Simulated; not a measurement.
# The cost of calculations on C4H8FN

C4H8FN (SMILES C=C(N)CCF) has 14 atoms, and is taken here as neutral and with spin multiplicity 1. A run at the CCSD(T)/def2-SVP level (124 basis functions) took 29 s, on 2 threads of an Arm Neoverse V1. Every run below took under a minute.

Neighbour distances include: C–F 1.38 Å, C–N 1.40 Å, C–C 1.35 to 1.52 Å, N–H 1.02 Å. Single points, computed with an electronic-structure code. Each run used 2 threads of an Arm Neoverse V1.

| Method | Basis | Energy (hartree) | Correlation energy (hartree) | Wall time | Notes |
| --- | --- | --- | --- | --- | --- |
| MP2 | def2-TZVPP (298 functions) | −311.25079 | −1.13021 | 10 s | 6 frozen orbitals |
| CCSD(T) | def2-SVP (124 functions) | −310.74566 | −0.98718 | 29 s | 6 frozen orbitals |

No ratio is drawn from the two times, since the runs differ in settings.

Another geometry was used too. Neighbour distances include: C–F 1.37 Å, C–N 1.39 Å, C–C 1.33 to 1.53 Å, N–H 1.01 Å. Single point, computed with an electronic-structure code. Settings: def2-SVP (124 functions); no search from other starts. r²SCAN-D4 took 2.2 s on 2 threads of an Arm Neoverse V1. Result: energy −311.40400 hartree, HOMO–LUMO gap 5.30 eV.

The CCSD(T)/def2-SVP run was launched with `dft run input.yaml --threads 2 --pin off --max-ram 5220MiB --events-out events.jsonl --progress --plain --runs-dir runs`.

Each time is the wall time of a single run on a host shared with other jobs, which makes it rough. The program was a development build of December 2026, and later builds may differ in speed. Unless noted, its times include a search for a lower state from other starts. Results belong to these settings; their convergence is not shown here.
